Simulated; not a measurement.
# Timings for Hg6Te3Br6: PBE, RPA@PBE and more

Hg6Te3Br6 has 15 atoms, and is taken here as neutral and with spin multiplicity 1. A run at the RPA@PBE/def2-SVP level (462 basis functions) finished in 16 s, on one NVIDIA H100 GPU and 2 threads of an AMD EPYC 7R13 (Zen 3), building on an earlier run.

Neighbour distances: Hg–Te 2.69 to 2.84 Å, Hg–Br 2.46 to 3.12 Å. Single points, computed with an electronic-structure code. Settings: def2-SVP (462 functions); no search from other starts; core potential; started from an earlier run. Each run used one NVIDIA H100 GPU and 2 threads of an AMD EPYC 7R13 (Zen 3).

| Method | Energy (hartree) | Correlation energy (hartree) | HOMO–LUMO gap (eV) | Dipole (D) | Wall time | Notes |
| --- | --- | --- | --- | --- | --- | --- |
| PBE-D4 | −17166.44351 | – | 1.75 | 6.22 | 8.5 s | density fitting; also forces |
| r²SCAN-D4 | −17169.22739 | – | 1.99 | – | 7.5 s | density fitting |
| PBE0-D4 | −17166.79594 | – | 3.36 | – | 8.5 s | density fitting |
| MP2 | −17153.16810 | −4.00530 | – | – | 13 s | 66 frozen orbitals |
| RPA@PBE | −17154.26613 | −5.38322 | – | – | 16 s | 66 frozen orbitals |

No ratio to PBE-D4 is drawn for the higher levels, since the runs differ in settings.

The RPA@PBE run was launched with `dft run in.yaml --threads 2 --pin off --events-out ev --progress --plain --max-ram 32768MiB --backend cuda --devices 0, --max-vram 18GiB`.

Each time is the wall time of a single run on a shared host, where other jobs can slow it. Other jobs may have used the GPU too. The times of the program are those of a development build of December 2026. The results hold for the settings shown, and need not be converged.
